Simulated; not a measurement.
How long does r²SCAN take for LiNi?

The system is a crystal of composition LiNi. A run at the r²SCAN level (2 atoms, 24×24×14 k mesh) finished in 79 s, on 1 thread of an Intel Xeon Platinum 8259CL (Cascade Lake).

Cell: 2 atoms, space group P-6m2, edges of 2.502, 2.502 and 4.195 Å, angles of 90°, 90° and 120°, 11.37 Å³ per atom. Single points with forces, stress, bands on a path, DOS, Bader charges and populations, run with an electronic-structure code. Settings: a 24×24×14 k mesh; no spin polarisation. Hardware for each run: 1 thread of an Intel Xeon Platinum 8259CL (Cascade Lake).

Method  Basis        Gap (eV)  Pressure (GPa)  Wall time  Notes
PBE     PAW, 420 eV  none      0.0             52 s       also fields on a grid
r²SCAN  PAW, 500 eV  none      −3.1            79 s

No cost ratio is given, since the runs differ in settings.

The r²SCAN run was launched with:
    dft run input.yaml --threads 1 --pin off --max-ram 2560MiB --backend cpu --events-out ev --progress --plain --runs-dir out

Each time is the wall time of a single run on a shared host, where other jobs can slow it. The program was a development build of December 2026, and later builds may differ in speed. The results hold for the settings shown, and need not be converged.
